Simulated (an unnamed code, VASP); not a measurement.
Hf12N12 at 2 levels of theory: results, times and hardware

The system is a slab of composition Hf12N12. A relaxation of the atoms at the r²SCAN level (24 atoms, 11×5×1 k mesh) needed 39 min in the unnamed code, on 4 threads of an Arm Neoverse V1.

Starting cell: 24 atoms, edges of 3.200, 7.838 and 25.161 Å, angles of 90°. Relaxation of the atoms, run with the unnamed code. Further output: fields on a grid. Settings: plane waves to 500 eV with PAW; an 11×5×1 k mesh; no spin polarisation. r²SCAN took 39 min on 4 threads of an Arm Neoverse V1. Result: no gap.

Another structure of this composition: 24 atoms, edges of 6.244, 6.244 and 29.806 Å, angles of 90°, 90° and 120°. Single point with forces and stress, computed with VASP 6.6.1. Settings: plane waves to 520 eV with PAW (Hf_pv, N); a 6×6×1 k mesh; no spin polarisation; PBE with 1 MPI rank on an Intel Xeon (Emerald Rapids). Result: no gap, largest force 0.416 eV/Å.

The r²SCAN run was launched with:
    dft run input.yaml --threads 4 --pin off --max-ram 10240MiB --backend cpu --events-out ev --progress --plain --runs-dir out

Each time is the wall time of a single run on a host shared with other jobs, which makes it rough. The unnamed code was a development build of December 2026, and later builds may differ in speed. The results hold for the settings shown, and need not be converged.
